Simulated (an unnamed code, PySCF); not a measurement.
# The cost of calculations on SiH2OCl4

SiH2OCl4 has 8 atoms, and is taken here as neutral and with spin multiplicity 1. A run at the CCSD(T)/def2-TZVPP level (269 basis functions) finished in 67 s in the unnamed code, on 8 threads of an Intel Xeon Platinum 8581C (Emerald Rapids).

Neighbour distances: Si–Cl 2.02 to 2.53 Å, Si–O 1.76 Å, O–H 0.97 to 1.09 Å. The geometry comes from a search for a transition state. Single points, run with the unnamed code. Each run used 8 threads of an Intel Xeon Platinum 8581C (Emerald Rapids).

| Method | Basis | Energy (hartree) | Correlation energy (hartree) | HOMO–LUMO gap (eV) | Wall time | Notes |
| --- | --- | --- | --- | --- | --- | --- |
| BLYP-D4 | def2-TZVPP (269 functions) | −2206.98863 | – | – | 1.1 s |  |
| PBE-D4 | def2-TZVPP (269 functions) | −2206.03587 | – | – | 1.1 s |  |
| B97M-V | def2-TZVPP (269 functions) | −2206.42703 | – | – | 3.2 s |  |
| r²SCAN-D4 | def2-TZVPP (269 functions) | −2206.82702 | – | – | 2.0 s |  |
| HF | STO-3G (52 functions) | −2179.06354 | – | – | 0.15 s |  |
| B3LYP-D4 | def2-TZVPP (269 functions) | −2207.08891 | – | – | 1.9 s |  |
| PBE0-D4 | def2-TZVPP (269 functions) | −2206.20721 | – | 7.43 | 2.2 s |  |
| ωB97M-V | def2-TZVPP (269 functions) | −2206.87654 | – | – | 3.9 s |  |
| PBE-QIDH | def2-TZVPP (269 functions) | −2205.77334 | – | – | 3.0 s | 26 frozen orbitals |
| MP2 | def2-QZVPP (467 functions) | −2204.53764 | −1.26097 | – | 10 s | 26 frozen orbitals |
| RPA@PBE | def2-TZVPP (269 functions) | −2204.96651 | −1.83240 | – | 2.5 s | 26 frozen orbitals |
| CCSD(T) | def2-TZVPP (269 functions) | −2204.47291 | −1.25985 | – | 67 s | 26 frozen orbitals |

With matching settings and hardware, PBE-QIDH/def2-TZVPP took about 2.7 times as long as PBE-D4/def2-TZVPP, RPA@PBE/def2-TZVPP about 2.2 times and CCSD(T)/def2-TZVPP about 60 times. No ratio to PBE-D4/def2-TZVPP is drawn for MP2/def2-QZVPP, since the runs differ in settings.

Neighbour distances: Si–Cl 2.02 to 2.53 Å, Si–O 1.76 Å, O–H 0.97 to 1.09 Å. The geometry comes from a search for a transition state. Single points, run with PySCF 2.14.0. Settings: density fitting. Hardware for each run: 2 threads of an Intel Xeon 6975P-C (Granite Rapids).

| Method | Basis | Energy (hartree) | Correlation energy (hartree) | HOMO–LUMO gap (eV) | Dipole (D) | Notes |
| --- | --- | --- | --- | --- | --- | --- |
| PBE-D4 | def2-TZVPP (269 functions) | −2206.03596 | – | 5.05 | 3.26 |  |
| r²SCAN-D4 | def2-TZVPP (269 functions) | −2206.82736 | – | 5.76 | 3.39 |  |
| ωB97M-V | def2-TZVPP (269 functions) | −2206.87662 | – | 11.59 | 3.44 |  |
| PBE-QIDH | def2-TZVPP (269 functions) | −2205.77314 | – | – | – | 26 frozen orbitals |
| MP2 | def2-TZVPP (269 functions) | −2204.36091 | −1.14809 | – | – | 26 frozen orbitals |
| CCSD(T) | def2-TZVP (228 functions) | −2204.45189 | −1.24222 | – | – | 26 frozen orbitals |

The CCSD(T)/def2-TZVPP run was launched with `dft run in.yaml --threads 8 --pin off --events-out ev --progress --plain --max-ram 19148MiB`.

Each time is the wall time of a single run on a shared host, where other jobs can slow it. The unnamed code was a development build of December 2026, and later builds may differ in speed. Unless noted, its times include a search for a lower state from other starts. The results hold for the settings shown, and need not be converged.
